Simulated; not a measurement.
GeHF at 11 levels of theory: results, times and hardware

GeHF has 3 atoms, and is taken here with a charge of +1 and with spin multiplicity 4, which need not be its ground state. A run at the CCSDT(Q)/cc-pVTZ level (87 basis functions) finished in 18 s, on one NVIDIA H100 GPU and 2 threads of an AMD EPYC 7R13 (Zen 3).

Neighbour distances: Ge–F 1.75 Å, Ge–H 1.56 Å. Single points, run with an electronic-structure code. Settings: cc-pVTZ (87 functions).

Method    Energy (hartree)  Correlation energy (hartree)  Wall time  Hardware                                            Notes
BLYP      −2177.00814       –                             5.5 s      1 thread, AMD EPYC 7R13 (Zen 3)                     unrestricted
PBE       −2176.54352       –                             4.3 s      1 thread, AMD EPYC 7R13 (Zen 3)                     unrestricted
r²SCAN    −2176.90429       –                             16 s       1 thread, AMD EPYC 7R13 (Zen 3)                     unrestricted; also forces
HF        −2174.96415       –                             11 s       1 thread, AMD EPYC 7R13 (Zen 3)                     unrestricted
B3LYP     −2176.99163       –                             4.6 s      1 thread, AMD EPYC 7R13 (Zen 3)                     unrestricted
PBE0      −2176.59003       –                             6.5 s      1 thread, AMD EPYC 7R13 (Zen 3)                     unrestricted; also forces
ωB97M-V   −2176.79801       –                             22 s       1 thread, AMD EPYC 7R13 (Zen 3)                     unrestricted; also forces
B2PLYP    −2176.47764       –                             11 s       1 thread, AMD EPYC 7R13 (Zen 3)                     15 frozen orbitals; unrestricted
RPA@PBE   −2175.42834       −0.53065                      7.5 s      1 thread, AMD EPYC 7R13 (Zen 3)                     15 frozen orbitals; unrestricted
CCSD(T)   −2175.26552       −0.33214                      75 s       1 thread, AMD EPYC 7R13 (Zen 3)                     15 frozen orbitals; restricted open-shell; also forces
CCSDT(Q)  −2175.26686       −0.33347                      18 s       1 × NVIDIA H100 + 2 threads, AMD EPYC 7R13 (Zen 3)  15 frozen orbitals; restricted open-shell

No ratio to PBE is drawn for the higher levels, because of different hardware or settings or searches for a lower state. CCSDT(Q) lies 1.34 millihartree below CCSD(T). The T1 diagnostic reaches 0.089, so coupled cluster is less dependable here than usual. A busy host probably lengthened the run of CCSDT(Q).

The CCSDT(Q) run was launched with:
    dft run in.yaml --threads 2 --pin off --events-out ev --progress --plain --max-ram 16896MiB --backend cuda --devices 0, --max-vram 18GiB

Times are wall-clock times, each measured once on a host shared with other jobs, which makes it rough. Other jobs may have used the GPU too. The program was a development build of December 2026, and later builds may differ in speed. Unless noted, its times include a search for a lower state from other starts. Results belong to these settings; their convergence is not shown here.
